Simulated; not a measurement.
# C6H7BrO: results and run times by method

C6H7BrO (SMILES COC1=CC(Br)=CC1) has 15 atoms, and is taken here as neutral and with spin multiplicity 1. A run at the r²SCAN-D4/def2-SVP level (165 basis functions) finished in 2.9 s, on 4 threads of an Arm Neoverse V1. Every run below took under ten seconds.

Neighbour distances: C–Br 1.89 Å, C–O 1.35 to 1.41 Å, C–C 1.34 to 1.50 Å, C–H 1.07 to 1.09 Å. Single points, computed with an electronic-structure code. Each run used 4 threads of an Arm Neoverse V1.
- r²SCAN-D4 (def2-SVP, 165 functions; no search from other starts): 2.9 s; energy −2881.45899 hartree
- HF (STO-3G, 60 functions): 0.30 s; energy −2846.96961 hartree

No ratio is drawn from the two times, since the runs differ in settings.

The r²SCAN-D4/def2-SVP run was launched with `dft run input.yaml --threads 4 --pin off --max-ram 7830MiB --events-out events.jsonl --progress --plain --runs-dir runs`.

Each time is the wall time of a single run on a host shared with other jobs, which makes it rough. The program was a development build of December 2026, and later builds may differ in speed. Unless noted, its times include a search for a lower state from other starts. The results hold for the settings shown, and need not be converged.
